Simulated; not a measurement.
# How long does r²SCAN take for Co16F?

The system is a supercell of composition Co16F. A run at the r²SCAN level (17 atoms, 4×4×2 k mesh) needed 35 s, on 8 threads of an AMD EPYC 9R45 (Zen 5). Every run below took under five minutes.

Cell: 17 atoms, edges of 4.985, 4.985 and 8.065 Å, angles of 90°, 90° and 120°, 10.21 Å³ per atom. Single points with forces, run with an electronic-structure code. Settings: spin-polarised. Hardware for each run: 8 threads of an AMD EPYC 9R45 (Zen 5).

| Method | Basis | k mesh | Gap (eV) | Largest force (eV/Å) | Net moment (μB) | Wall time |
| --- | --- | --- | --- | --- | --- | --- |
| PBE | PAW (an earlier set), 420 eV | 8×8×4 | none | 0.052 | 25.45 | 1.9 min |
| r²SCAN | PAW (an earlier set), 500 eV | 4×4×2 | none | – | 27.92 | 35 s |

No cost ratio is given, since the runs differ in settings.

The r²SCAN run was launched with `dft run input.yaml --threads 8 --pin off --max-ram 18841MiB --backend cpu --events-out ev --progress --plain --runs-dir out`.

Each time is the wall time of a single run on a host shared with other jobs, which makes it rough. The times of the program are those of a development build of December 2026. With spin, its times can include a search for a lower state. Some runs may not have reached the lowest state. The results hold for the settings shown, and need not be converged.
